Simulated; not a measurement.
# MoN4H6 at 7 levels of theory: results, times and hardware

MoN4H6 has 11 atoms, and is taken here with a charge of +1 and with spin multiplicity 2. A run at the B2PLYP/def2-TZVP level (200 basis functions) needed 8.5 s, on 2 threads of an Intel Xeon 6975P-C (Granite Rapids), building on an earlier run. Every run below took under a minute.

Neighbour distances: Mo–N 1.65 to 1.96 Å, N–H 1.02 to 1.03 Å. Single points, computed with an electronic-structure code. Settings: def2-TZVP (200 functions); unrestricted; no search from other starts; core potential; started from an earlier run. Hardware for each run: 2 threads of an Intel Xeon 6975P-C (Granite Rapids).

| Method | Energy (hartree) | Wall time | Notes |
| --- | --- | --- | --- |
| LDA | −288.80506 | 1.9 s |  |
| PBE-D4 | −290.51452 | 3.6 s |  |
| r²SCAN-D4 | −290.64253 | 7.5 s |  |
| B3LYP-D4 | −290.74875 | 5.5 s |  |
| PBE0-D4 | −290.43902 | 6.0 s |  |
| ωB97X-V | −290.56473 | 35 s |  |
| B2PLYP | −290.43725 | 8.5 s | 4 frozen orbitals |

No ratio to PBE-D4 is drawn for the higher levels, because of a start from an earlier run. ⟨S²⟩ of the unrestricted determinant reaches 0.96, against 0.75 for a pure spin state.

The B2PLYP run was launched with `dft run in.yaml --threads 2 --pin off --events-out ev --progress --plain --max-ram 4352MiB`.

Each time is the wall time of a single run on a host shared with other jobs, which makes it rough. The times of the program are those of a development build of December 2026. The results hold for the settings shown, and need not be converged.
